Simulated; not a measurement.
How long does CCSD(T) take for CH10OSi3?

CH10OSi3 (SMILES C[SiH2][SiH2][SiH2]O) has 15 atoms, and is taken here as neutral and with spin multiplicity 1. A run at the CCSD(T)/def2-SVP level (132 basis functions) needed 27 s, on 2 threads of an Intel Xeon at 2.5 GHz (Skylake/Cascade Lake).

Neighbour distances include: Si–Si 2.34 to 2.35 Å, Si–O 1.68 Å, Si–C 1.89 Å, Si–H 1.50 Å. Single points, run with an electronic-structure code. Hardware for each run: 2 threads of an Intel Xeon at 2.5 GHz (Skylake/Cascade Lake).

Method   Basis                       Energy (hartree)  Correlation energy (hartree)  Wall time  Notes
MP2      def2-TZVPP (328 functions)  −986.28137        −0.79897                      24 s       17 frozen orbitals
CCSD(T)  def2-SVP (132 functions)    −985.76092        −0.73240                      27 s       17 frozen orbitals

No cost ratio is given, since the runs differ in settings.

Another geometry was used too. Neighbour distances include: Si–Si 2.30 to 2.32 Å, Si–O 1.63 Å, Si–C 1.90 Å, Si–H 1.47 to 1.48 Å. Single point, run with an electronic-structure code. Settings: def2-SVP (132 functions); no search from other starts. r²SCAN-D4 took 4.5 s on 2 threads of an Intel Xeon at 2.5 GHz (Skylake/Cascade Lake). Result: energy −987.34693 hartree, HOMO–LUMO gap 6.19 eV.

The CCSD(T)/def2-SVP run was launched with:
    dft run input.yaml --threads 2 --pin off --max-ram 5220MiB --events-out events.jsonl --progress --plain --runs-dir runs

Times are wall-clock times, each measured once on a host shared with other jobs, which makes it rough. The program was a development build of December 2026, and later builds may differ in speed. Unless noted, its times include a search for a lower state from other starts. Results belong to these settings; their convergence is not shown here.
